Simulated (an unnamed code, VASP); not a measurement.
# Zn2AsP3: results and run times by method

The system is a crystal of composition Zn2AsP3. A relaxation of cell and atoms at the r²SCAN+rVV10 level (6 atoms, 12×12×4 k mesh) finished in 81 s in the unnamed code, on 2 threads of an AMD EPYC 7R13 (Zen 3).

Starting cell: 6 atoms, space group P-3m1, edges of 3.535, 3.535 and 8.869 Å, angles of 90°, 90° and 120°, 16.00 Å³ per atom. Relaxation of cell and atoms, computed with the unnamed code. Settings: plane waves to 500 eV with PAW; a 12×12×4 k mesh; no spin polarisation. r²SCAN+rVV10 took 81 s on 2 threads of an AMD EPYC 7R13 (Zen 3). Result: relaxed volume 16.29 Å³/atom, no gap.

The cell is the same as at the start above. Single point with forces and stress, computed with VASP 6.6.1. Settings: plane waves to 520 eV with PAW (As, P, Zn); a 6×6×2 k mesh; no spin polarisation; PBEsol with 1 MPI rank on an AMD EPYC 7R43 (Zen 3). Result: no gap, pressure 0.3 GPa, largest force 0.013 eV/Å.

The r²SCAN+rVV10 run was launched with `dft run input.yaml --threads 2 --pin off --max-ram 29491MiB --backend cpu --events-out ev --progress --plain --runs-dir out`.

Times are wall-clock times, each measured once on a host shared with other jobs, which makes it rough. The times of the unnamed code are those of a development build of December 2026. Results belong to these settings; their convergence is not shown here.
